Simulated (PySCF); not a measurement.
# What BHandHLYP and PBE0 cost for C8H15

C8H15 (SMILES C[C+]1CCCCCC1) has 23 atoms, and is taken here with a charge of +1 and with spin multiplicity 1. A run at the PBE0/pcSseg-1 level (211 basis functions) finished in 16 s in PySCF, on 1 thread of an Arm Neoverse V2. Every run below took under a minute.

Neighbour distances: C–C 1.45 to 1.57 Å, C–H 1.09 to 1.10 Å. NMR calculation, run with PySCF 2.14.0 (with in-house routines). Settings: pcSseg-1 (211 functions); density fitting. BHandHLYP took 31 s on 1 thread of an AMD EPYC 7B13 (Zen 3). Result: mean C shielding 106.0 ppm, mean H shielding 28.93 ppm, HOMO–LUMO gap 7.63 eV.

Neighbour distances: C–C 1.45 to 1.57 Å, C–H 1.09 to 1.10 Å. Single point, run with PySCF 2.14.0 (with in-house routines). Settings: pcSseg-1 (211 functions); density fitting. PBE0 took 16 s on 1 thread of an Arm Neoverse V2. Result: energy −313.17003 hartree, HOMO–LUMO gap 5.37 eV.

Times are wall-clock times, each measured once on a host shared with other jobs, which makes it rough. Results belong to these settings; their convergence is not shown here.
